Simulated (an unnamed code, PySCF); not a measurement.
# How long does MP2 take for CH2FNOSi?

CH2FNOSi has 7 atoms, and is taken here as neutral and with spin multiplicity 1. A run at the MP2/ADZP level (147 basis functions) needed 18 s in PySCF, on 1 thread of an Intel Xeon at 2.5 GHz (Skylake/Cascade Lake).

Neighbour distances at the start include: Si–F 1.57 Å, Si–O 1.64 Å, Si–N 1.70 Å, Si–C 2.18 Å. Geometry optimisation, run with the unnamed code. Settings: STO-3G (31 functions), PBE0. Result: energy −551.22172 hartree, dipole 1.70 D.

Another geometry was used too. Neighbour distances include: Si–F 1.59 Å, Si–O 1.71 Å, Si–N 1.75 Å, Si–C 2.05 Å. Single point, run with PySCF 2.14.0. Settings: ADZP (147 functions). MP2 (9 frozen orbitals) took 18 s on 1 thread of an Intel Xeon at 2.5 GHz (Skylake/Cascade Lake). Result: energy −557.63637 hartree, correlation energy −0.77638 hartree.

The MP2/ADZP run was launched with `OMP_NUM_THREADS=1 python input.py`.

Each time is the wall time of a single run on a shared host, where other jobs can slow it. The unnamed code was a development build of December 2026. The results hold for the settings shown, and need not be converged.
